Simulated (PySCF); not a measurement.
# Timings for C5H12OP2: KT2 and PBE0

C5H12OP2 (SMILES CC(=O)CP(C)CP) has 20 atoms, and is taken here as neutral and with spin multiplicity 1. An NMR calculation at the PBE0/pcSseg-1 level (210 basis functions) took 57 s in PySCF, on 1 thread of an Arm Neoverse V1. Every run below took under a minute.

Neighbour distances include: C–P 1.85 to 1.87 Å, C–O 1.21 Å, C–C 1.51 Å, P–H 1.43 Å. NMR calculations, computed with PySCF 2.14.0 (with in-house routines). Settings: pcSseg-1 (210 functions); density fitting. Each one ran with 1 thread of an Arm Neoverse V1.

| Method | Mean C shielding (ppm) | Mean H shielding (ppm) | HOMO–LUMO gap (eV) | Wall time | Notes |
| --- | --- | --- | --- | --- | --- |
| KT2 | 120.2 | 29.27 | 4.01 | 58 s |  |
| PBE0 | 117.8 | 29.20 | 6.25 | 57 s | continuum solvent, dichloromethane |

No cost ratio is given, since the runs differ in settings.

Times are wall-clock times, each measured once on a host shared with other jobs, which makes it rough. The results hold for the settings shown, and need not be converged.
